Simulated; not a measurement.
# What PBE and HSE06 cost for Mo31InS64

The system is a supercell of composition Mo31InS64. A run at the HSE06 level (96 atoms, 1×1×1 shifted k mesh) took 2.3 min, on one NVIDIA H100 GPU and 5 threads of an AMD EPYC 7R13 (Zen 3), building on an earlier run. Every run below took under five minutes.

Cell: 96 atoms, edges of 12.489, 12.489 and 12.083 Å, angles of 90°, 90° and 120°, 17.00 Å³ per atom. Single points with forces, run with an electronic-structure code. Settings: spin-polarised; total moment held. Each one ran with one NVIDIA H100 GPU and 5 threads of an AMD EPYC 7R13 (Zen 3).

| Method | Basis | k mesh | Gap (eV) | Largest force (eV/Å) | Net moment (μB) | Wall time | Notes |
| --- | --- | --- | --- | --- | --- | --- | --- |
| PBE | PAW (an earlier set), 420 eV | 2×2×2 shifted | 0.16 | 0.088 | 1.00 | 41 s | started from an earlier run; also populations, field gradients and analysis of states |
| r²SCAN | PAW (an earlier set), 500 eV | 1×1×1 shifted | 0.45 | 0.293 | 1.00 | 9.2 s |  |
| HSE06 | PAW (an earlier set), 420 eV | 1×1×1 shifted | – | 0.577 | – | 2.3 min | started from an earlier run; also populations, field gradients and analysis of states |

No ratio to PBE is drawn for r²SCAN or HSE06, since the runs differ in settings. At one k point in this cell, the results of HSE06 may be off.

Each time is the wall time of a single run on a host shared with other jobs, which makes it rough. Other jobs may have used the GPU too. The program was a development build of December 2026, and later builds may differ in speed. With spin, its times can include a search for a lower state. Gaps lie between the cell's highest filled and lowest empty level on the k mesh. Results belong to these settings; their convergence is not shown here.
